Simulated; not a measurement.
# TaSi7: results and run times by method

TaSi7 has 8 atoms, and is taken here as neutral and with spin multiplicity 2. A run at the PBE0-D4/def2-TZVP level (299 basis functions) took 3.1 min, on 4 threads of an Arm Neoverse V1, building on an earlier run. Every run below took under five minutes.

Neighbour distances: Ta–Si 2.37 to 2.39 Å, Si–Si 2.28 to 2.61 Å. Single points, computed with an electronic-structure code. Settings: def2-TZVP (299 functions); unrestricted; no search from other starts; core potential; started from an earlier run. Each one ran with 4 threads of an Arm Neoverse V1.

| Method | Energy (hartree) | Dipole (D) | Wall time | Notes |
| --- | --- | --- | --- | --- |
| PBE-D4 | −2082.43125 | 5.16 | 20 s | also forces |
| r²SCAN-D4 | −2083.21304 | – | 1.9 min |  |
| PBE0-D4 | −2082.51834 | – | 3.1 min |  |

No ratio to PBE-D4 is drawn for r²SCAN-D4 or PBE0-D4, since the runs differ in settings. ⟨S²⟩ of the unrestricted determinant reaches 1.56, against 0.75 for a pure spin state.

The PBE0-D4 run was launched with `dft run in.yaml --threads 4 --pin off --events-out ev --progress --plain --max-ram 6963MiB`.

Each time is the wall time of a single run on a shared host, where other jobs can slow it. The program was a development build of December 2026, and later builds may differ in speed. Results belong to these settings; their convergence is not shown here.
